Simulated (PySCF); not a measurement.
# How long does PBE0 take for P4Se2O?

P4Se2O has 7 atoms, and is taken here as neutral and with spin multiplicity 1. An NMR calculation at the PBE0/pcSseg-1 level (195 basis functions) took 71 s in PySCF, on 1 thread of an Arm Neoverse N1. Every run below took under five minutes.

Neighbour distances: P–Se 2.24 to 2.28 Å, P–P 2.24 to 2.27 Å, P–O 1.66 to 1.68 Å. NMR calculations, computed with PySCF 2.14.0 (with in-house routines). Settings: pcSseg-1 (195 functions); density fitting. Each run used 1 thread of an Arm Neoverse N1.
- PBE0 (also field gradients, a triplet excitation and fields on a grid): 71 s; HOMO–LUMO gap 4.85 eV
- ωB97X-D: 74 s; HOMO–LUMO gap 8.24 eV

No cost ratio is given, since the runs differ in settings.

Each time is the wall time of a single run on a host shared with other jobs, which makes it rough. The results hold for the settings shown, and need not be converged.
